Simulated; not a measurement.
# What PBE and r²SCAN cost for Ba2CuTeO6

The system is a crystal of composition Ba2CuTeO6. A relaxation of cell and atoms at the r²SCAN level (10 atoms, 5×5×5 k mesh) finished in 88 s, on 4 threads of an Arm Neoverse N1. Every run below took under five minutes.

Starting cell: 10 atoms, space group I4/m, edges of 5.857 Å, angles of 123°, 123° and 84.9°, 13.50 Å³ per atom. Relaxations of cell and atoms, run with an electronic-structure code. Settings: a 5×5×5 k mesh; no spin polarisation. Each run used 4 threads of an Arm Neoverse N1.

| Method | Basis | Relaxed volume (Å³/atom) | Gap (eV) | Wall time |
| --- | --- | --- | --- | --- |
| PBE | PAW, 420 eV | 14.18 | none | 1.8 min |
| PBEsol | PAW, 420 eV | 13.33 | none | 63 s |
| r²SCAN | PAW, 500 eV | 13.64 | none | 88 s |

No ratio to PBE is drawn for r²SCAN, since the runs differ in settings.

The r²SCAN run was launched with `dft run input.yaml --threads 4 --pin off --max-ram 10240MiB --backend cpu --events-out ev --progress --plain --runs-dir out`.

Times are wall-clock times, each measured once on a shared host, where other jobs can slow it. The times of the program are those of a development build of December 2026. Results belong to these settings; their convergence is not shown here.
